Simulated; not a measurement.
What PBE and r²SCAN cost for MgAl2O4

The system is a crystal of composition MgAl2O4. A relaxation of cell and atoms at the r²SCAN level (14 atoms, 4×4×4 k mesh) needed 35 s, on 1 thread of an Arm Neoverse V2.

Starting cell: 14 atoms, space group Fd-3m, edges of 5.777 Å, angles of 60°, 9.74 Å³ per atom. Relaxations of cell and atoms, run with an electronic-structure code. Settings: a 4×4×4 k mesh; no spin polarisation.

Method  Basis        Relaxed volume (Å³/atom)  Gap (eV)  Wall time  Hardware
PBE     PAW, 420 eV  9.74                      5.13      12 s       1 thread, Arm Neoverse V1
r²SCAN  PAW, 500 eV  9.43                      6.21      35 s       1 thread, Arm Neoverse V2

No ratio is drawn from the two times, since the runs differ in hardware and settings.

The r²SCAN run was launched with:
    dft run input.yaml --threads 1 --pin off --max-ram 2560MiB --backend cpu --events-out ev --progress --plain --runs-dir out

Each time is the wall time of a single run on a host shared with other jobs, which makes it rough. The program was a development build of December 2026, and later builds may differ in speed. Gaps are read on the k mesh, which can miss the band edges. The results hold for the settings shown, and need not be converged.
